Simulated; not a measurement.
# Rh3: results and run times by method

Rh3 has 3 atoms, and is taken here with a charge of −1 and with spin multiplicity 1. A run at the MP2/def2-TZVPD level (120 basis functions) finished in 13 s, on 4 threads of an Arm Neoverse V2, building on an earlier run. Every run below took under a minute.

Neighbour distances: Rh–Rh 2.39 Å. Single points, computed with an electronic-structure code. Settings: def2-TZVPD (120 functions); no search from other starts; core potential; started from an earlier run. Each run used 4 threads of an Arm Neoverse V2.

| Method | Energy (hartree) | Correlation energy (hartree) | HOMO–LUMO gap (eV) | Wall time | Notes |
| --- | --- | --- | --- | --- | --- |
| BLYP-D4 | −331.64012 | – | – | 1.6 s |  |
| PBE-D4 | −331.77283 | – | – | 1.4 s |  |
| r²SCAN-D4 | −331.77621 | – | – | 3.2 s |  |
| HF | −328.93719 | – | 5.47 | 2.8 s |  |
| HSE06-D4 | −331.57383 | – | 1.02 | 4.8 s |  |
| LC-ωPBE | −331.55575 | – | 5.55 | 6.5 s |  |
| ωB97X-V | −331.42276 | – | 5.50 | 45 s |  |
| MP2 | −330.48962 | −1.55243 | – | 13 s | no frozen orbitals |

No ratio to PBE-D4 is drawn for the higher levels, because of a start from an earlier run. The highest filled level lies above zero in at least one run, where the extra charge is then held only by the finite basis.

The MP2 run was launched with `dft run in.yaml --threads 4 --pin off --events-out ev --progress --plain --max-ram 3916MiB`.

Times are wall-clock times, each measured once on a host shared with other jobs, which makes it rough. The times of the program are those of a development build of December 2026. Results belong to these settings; their convergence is not shown here.
